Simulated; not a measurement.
# What r²SCAN and PBE0 cost for CH7GeMgS

CH7GeMgS (SMILES [CH3][GeH2][SH+][MgH]) has 11 atoms, and is taken here with a charge of +1 and with spin multiplicity 3, which need not be its ground state. A run at the PBE0/def2-TZVPD level (235 basis functions) took 26 s, on 2 threads of an Intel Xeon at 2.7 GHz. Every run below took under a minute.

Neighbour distances include: Ge–S 2.36 Å, Ge–C 1.93 Å, Mg–S 2.50 Å, Ge–H 1.53 Å. Single point, computed with an electronic-structure code. Settings: def2-TZVPD (235 functions); unrestricted. PBE0 took 26 s on 2 threads of an Intel Xeon at 2.7 GHz. Result: energy −2716.68434 hartree.

Another geometry was used too. Neighbour distances include: Ge–S 2.28 Å, Ge–C 1.98 Å, Mg–S 2.45 Å, Ge–H 1.51 Å. Single point, run with an electronic-structure code. Settings: def2-SVP (117 functions); unrestricted; no search from other starts. r²SCAN-D4 took 5.7 s on 2 threads of an Intel Xeon at 2.7 GHz. Result: energy −2716.61775 hartree.

The PBE0/def2-TZVPD run was launched with `dft run input.yaml --threads 2 --pin off --max-ram 4350MiB --events-out events.jsonl --progress --plain --runs-dir runs`.

Each time is the wall time of a single run on a host shared with other jobs, which makes it rough. The program was a development build of December 2026, and later builds may differ in speed. Unless noted, its times include a search for a lower state from other starts. Results belong to these settings; their convergence is not shown here.
